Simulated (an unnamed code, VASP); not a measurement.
# Timings for BeSnP2: PBE, HSE06 and more

The system is a crystal of composition BeSnP2. A run at the HSE06 level (8 atoms, 4×2×4 k mesh) needed 52 s in the unnamed code, on one NVIDIA H100 GPU and 2 threads of an AMD EPYC 7R13 (Zen 3).

Cell: 8 atoms, space group Pmn2_1, edges of 3.849, 7.675 and 5.409 Å, angles of 90°, 19.97 Å³ per atom. Single points with forces and stress, computed with the unnamed code. Settings: no spin polarisation.

| Method | Basis | k mesh | Gap (eV) | Pressure (GPa) | Largest force (eV/Å) | Wall time | Hardware | Notes |
| --- | --- | --- | --- | --- | --- | --- | --- | --- |
| PBE | PAW, 420 eV | 6×4×6 | 0.61 | 1.2 | 0.250 | 20 s | 2 threads, AMD EPYC 7R13 (Zen 3) | also bands on a path |
| r²SCAN | PAW, 500 eV | 6×4×4 | 0.82 | 0.0 | 0.002 | 21 s | 2 threads, Arm Neoverse V1 |  |
| HSE06 | PAW, 420 eV | 4×2×4 | 1.20 | −0.6 | 0.139 | 52 s | 1 × NVIDIA H100 + 2 threads, AMD EPYC 7R13 (Zen 3) | also bands on a path |
| PBE0 | PAW, 420 eV | 4×2×4 | 1.86 | −0.7 | 0.166 | 79 s | 1 × NVIDIA H100 + 2 threads, AMD EPYC 7R13 (Zen 3) | also bands on a path |

No ratio to PBE is drawn for r²SCAN, HSE06 or PBE0, since the runs differ in hardware and settings.

Starting cell: 8 atoms, space group Pmn2_1, edges of 3.866, 7.700 and 5.433 Å, angles of 90°, 20.21 Å³ per atom. Relaxation of cell and atoms, computed with VASP 6.6.1. Settings: plane waves to 660 eV with PAW (Be, P, Sn_d); a 6×4×4 k mesh; no spin polarisation. r²SCAN result: relaxed volume 19.97 Å³/atom, gap 0.83 eV.

Each step of the r²SCAN (VASP) run was launched with `mpirun -np 1 vasp_std > vasp.out`.

Each time is the wall time of a single run on a host shared with other jobs, which makes it rough. Other jobs may have used the GPU too. The unnamed code was a development build of December 2026, and later builds may differ in speed. Gaps are read on the k mesh, which can miss the band edges. The results hold for the settings shown, and need not be converged.
